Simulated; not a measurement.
# Timings for K2Na6: PBE, RPA@PBE and more

K2Na6 has 8 atoms, and is taken here with a charge of +1 and with spin multiplicity 2. A run at the RPA@PBE/def2-TZVP level (258 basis functions) took 28 s, on 4 threads of an Arm Neoverse V1, building on an earlier run.

Neighbour distances: K–Na 3.91 to 4.31 Å, Na–Na 3.46 to 3.78 Å. Single points, computed with an electronic-structure code. Settings: unrestricted; no search from other starts. Hardware for each run: 4 threads of an Arm Neoverse V1.

| Method | Basis | Energy (hartree) | Correlation energy (hartree) | Wall time | Notes |
| --- | --- | --- | --- | --- | --- |
| PBE | def2-TZVP (258 functions) | −2172.39876 | – | 15 s | started from an earlier run; also forces |
| r²SCAN | def2-TZVP (258 functions) | −2173.25313 | – | 1.7 min | started from an earlier run |
| HF | STO-3G (80 functions) | −2144.60372 | – | 1.2 s |  |
| HSE06 | def2-TZVP (258 functions) | −2172.52999 | – | 29 s | started from an earlier run |
| LC-ωPBE | def2-TZVP (258 functions) | −2172.79992 | – | 62 s | started from an earlier run |
| PBE0 | def2-TZVP (258 functions) | −2172.57511 | – | 31 s | started from an earlier run |
| PBE-QIDH | def2-TZVP (258 functions) | −2172.14680 | – | 55 s | 16 frozen orbitals; started from an earlier run |
| MP2 | def2-TZVP (258 functions) | −2170.72473 | −1.37563 | 35 s | 16 frozen orbitals; started from an earlier run |
| RPA@PBE | def2-TZVP (258 functions) | −2171.45609 | −2.15308 | 28 s | 16 frozen orbitals; started from an earlier run |

No ratio to PBE/def2-TZVP is drawn for the higher levels, since the runs differ in settings. ⟨S²⟩ of the unrestricted determinant reaches 1.78, against 0.75 for a pure spin state.

The RPA@PBE/def2-TZVP run was launched with `dft run in.yaml --threads 4 --pin off --events-out ev --progress --plain --max-ram 8704MiB`.

Times are wall-clock times, each measured once on a host shared with other jobs, which makes it rough. The program was a development build of December 2026, and later builds may differ in speed. The results hold for the settings shown, and need not be converged.
